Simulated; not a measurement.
# How long does r²SCAN take for CH6LiSbSi?

CH6LiSbSi has 10 atoms, and is taken here as neutral and with spin multiplicity 1. A run at the r²SCAN-D4/def2-SVP level (97 basis functions) finished in 2.2 s, on 2 threads of an Arm Neoverse V2. Every run below took under ten seconds.

Neighbour distances include: Si–Sb 2.50 Å, C–Sb 2.19 Å, Li–Sb 2.89 Å, Si–C 1.87 Å. Single points, run with an electronic-structure code. Hardware for each run: 2 threads of an Arm Neoverse V2.
- r²SCAN-D4 (def2-SVP, 97 functions; no search from other starts; core potential): 2.2 s; energy −578.80004 hartree
- HF (STO-3G, 52 functions): 0.34 s; energy −6585.13881 hartree

No cost ratio is given, since the runs differ in settings.

The r²SCAN-D4/def2-SVP run was launched with `dft run input.yaml --threads 2 --pin off --max-ram 4350MiB --events-out events.jsonl --progress --plain --runs-dir runs`.

Times are wall-clock times, each measured once on a shared host, where other jobs can slow it. The times of the program are those of a development build of December 2026. Unless noted, its times include a search for a lower state from other starts. The results hold for the settings shown, and need not be converged.
